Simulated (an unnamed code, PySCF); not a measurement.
# C3H6N2: results and run times by method

C3H6N2 (SMILES C=NN=CC) has 11 atoms, and is taken here as neutral and with spin multiplicity 1. An NMR calculation at the PBE0/pcSseg-1 level (115 basis functions) finished in PySCF.

Neighbour distances: N–N 1.28 Å, C–N 1.26 Å, C–C 1.50 Å, C–H 1.08 to 1.09 Å. Single points, computed with the unnamed code. Each one ran with 2 threads of an Intel Xeon at 2.7 GHz.

| Method | Basis | Energy (hartree) | Wall time | Notes |
| --- | --- | --- | --- | --- |
| r²SCAN-D4 | def2-SVP (100 functions) | −227.05667 | 1.1 s | no search from other starts |
| HF | STO-3G (31 functions) | −223.06438 | 0.19 s |  |

No ratio is drawn from the two times, since the runs differ in settings.

Neighbour distances: N–N 1.28 Å, C–N 1.26 Å, C–C 1.50 Å, C–H 1.08 to 1.09 Å. NMR calculation with field gradients, run with PySCF 2.14.0 (with in-house routines). Settings: pcSseg-1 (115 functions); density fitting; PBE0. Result: mean C shielding 102.5 ppm, mean H shielding 27.80 ppm, HOMO–LUMO gap 6.69 eV.

The r²SCAN-D4/def2-SVP run was launched with `dft run input.yaml --threads 2 --pin off --max-ram 4350MiB --events-out events.jsonl --progress --plain --runs-dir runs`.

Each time is the wall time of a single run on a shared host, where other jobs can slow it. The unnamed code was a development build of December 2026, and later builds may differ in speed. Unless noted, its times include a search for a lower state from other starts. The results hold for the settings shown, and need not be converged.
